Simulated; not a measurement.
# What HF and r²SCAN cost for C7H4

C7H4 (SMILES C#CC(=C=C)C#C) has 11 atoms, and is taken here as neutral and with spin multiplicity 1. A run at the r²SCAN-D4/def2-SVP level (118 basis functions) finished in 2.4 s, on 2 threads of an Intel Xeon at 2.7 GHz. Every run below took under ten seconds.

Neighbour distances: C–C 1.20 to 1.42 Å, C–H 1.05 to 1.08 Å. Single points, run with an electronic-structure code. Hardware for each run: 2 threads of an Intel Xeon at 2.7 GHz.

| Method | Basis | Energy (hartree) | Wall time | Notes |
| --- | --- | --- | --- | --- |
| r²SCAN-D4 | def2-SVP (118 functions) | −268.56878 | 2.4 s | no search from other starts |
| HF | STO-3G (39 functions) | −263.87211 | 0.33 s |  |

No ratio is drawn from the two times, since the runs differ in settings.

The r²SCAN-D4/def2-SVP run was launched with `dft run input.yaml --threads 2 --pin off --max-ram 4350MiB --events-out events.jsonl --progress --plain --runs-dir runs`.

Times are wall-clock times, each measured once on a host shared with other jobs, which makes it rough. The program was a development build of December 2026, and later builds may differ in speed. Unless noted, its times include a search for a lower state from other starts. The results hold for the settings shown, and need not be converged.
